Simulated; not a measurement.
# How long does PBE0 take for C5Ge2?

C5Ge2 has 7 atoms, and is taken here as neutral and with spin multiplicity 3, which need not be its ground state. A run at the PBE0-D4/def2-TZVP level (251 basis functions) needed 87 s, on 4 threads of an Arm Neoverse V1.

Neighbour distances: Ge–Ge 2.82 Å, Ge–C 1.82 Å, C–C 1.29 to 1.32 Å. Single points, run with an electronic-structure code. Settings: def2-TZVP (251 functions); unrestricted; no search from other starts. Each one ran with 4 threads of an Arm Neoverse V1.
- PBE-D4 (started from an earlier run): 18 s; energy −4343.49059 hartree
- r²SCAN-D4 (started from an earlier run): 70 s; energy −4344.20634 hartree
- PBE0-D4: 87 s; energy −4343.57333 hartree

No ratio to PBE-D4 is drawn for r²SCAN-D4 or PBE0-D4, because of different settings or a start from an earlier run.

The PBE0-D4 run was launched with `dft run in.yaml --threads 4 --pin off --events-out ev --progress --plain --max-ram 4787MiB`.

Times are wall-clock times, each measured once on a host shared with other jobs, which makes it rough. The times of the program are those of a development build of December 2026. The results hold for the settings shown, and need not be converged.
